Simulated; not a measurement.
# C2H5NO2Si at 8 levels of theory: results, times and hardware

C2H5NO2Si (SMILES N=C1OC([SiH3])O1) has 11 atoms, and is taken here as neutral and with spin multiplicity 1. A run at the CCSD(T)/def2-TZVPP level (267 basis functions) took 4.6 min, on 4 threads of an Arm Neoverse V1.

Neighbour distances include: Si–C 1.91 Å, C–O 1.36 to 1.44 Å, C–N 1.24 Å, Si–H 1.48 Å. Single points, computed with an electronic-structure code. Hardware for each run: 4 threads of an Arm Neoverse V1.

| Method | Basis | Energy (hartree) | Correlation energy (hartree) | HOMO–LUMO gap (eV) | Dipole (D) | Wall time | Notes |
| --- | --- | --- | --- | --- | --- | --- | --- |
| PBE-D4 | def2-TZVPP (267 functions) | −573.53209 | – | 5.50 | 3.02 | 3.0 s | also forces |
| r²SCAN-D4 | def2-TZVPP (267 functions) | −573.81697 | – | 6.09 | 3.14 | 6.0 s | also forces |
| PBE0-D4 | def2-TZVPP (267 functions) | −573.55934 | – | 7.72 | – | 3.4 s |  |
| ωB97M-V | def2-TZVPP (267 functions) | −573.87689 | – | 11.55 | 3.23 | 14 s | also forces |
| ωB97X-V | def2-TZVPP (267 functions) | −573.85405 | – | 12.00 | – | 9.0 s |  |
| B2PLYP | def2-TZVPP (267 functions) | −573.65984 | – | – | – | 7.0 s | 10 frozen orbitals |
| MP2 | def2-QZVPP (505 functions) | −573.03216 | −1.17987 | – | – | 28 s | 10 frozen orbitals |
| CCSD(T) | def2-TZVPP (267 functions) | −573.00961 | −1.17878 | – | – | 4.6 min | 10 frozen orbitals |

At the same numerical settings on the same kind of machine, r²SCAN-D4/def2-TZVPP took about 2.0 times as long as PBE-D4/def2-TZVPP, and ωB97M-V/def2-TZVPP about 4.6 times. No ratio to PBE-D4/def2-TZVPP is drawn for the other higher levels, since the runs differ in settings.

The CCSD(T)/def2-TZVPP run was launched with `dft run in.yaml --threads 4 --pin off --events-out ev --progress --plain --max-ram 10444MiB`.

Times are wall-clock times, each measured once on a host shared with other jobs, which makes it rough. The times of the program are those of a development build of December 2026. Unless noted, its times include a search for a lower state from other starts. The results hold for the settings shown, and need not be converged.
